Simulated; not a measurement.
# CH8GeO2Si at 2 levels of theory: results, times and hardware

CH8GeO2Si (SMILES C[O][GeH]([OH])[SiH3]) has 13 atoms, and is taken here as neutral and with spin multiplicity 1. A run at the r²SCAN-D4/def2-SVP level (132 basis functions) needed 8.2 s, on 2 threads of an Intel Xeon at 2.5 GHz (Skylake/Cascade Lake). Every run below took under ten seconds.

Neighbour distances include: Ge–Si 2.34 Å, Ge–O 1.77 to 1.79 Å, C–O 1.40 Å, Ge–H 1.56 Å. Single points, computed with an electronic-structure code. Each run used 2 threads of an Intel Xeon at 2.5 GHz (Skylake/Cascade Lake).
- r²SCAN-D4 (def2-SVP, 132 functions; no search from other starts): 8.2 s; energy −2559.24853 hartree, HOMO–LUMO gap 5.66 eV
- HF (STO-3G, 50 functions): 1.9 s; energy −2527.13502 hartree

No cost ratio is given, since the runs differ in settings.

The r²SCAN-D4/def2-SVP run was launched with `dft run input.yaml --threads 2 --pin off --max-ram 5220MiB --events-out events.jsonl --progress --plain --runs-dir runs`.

Times are wall-clock times, each measured once on a host shared with other jobs, which makes it rough. The program was a development build of December 2026, and later builds may differ in speed. Unless noted, its times include a search for a lower state from other starts. Results belong to these settings; their convergence is not shown here.
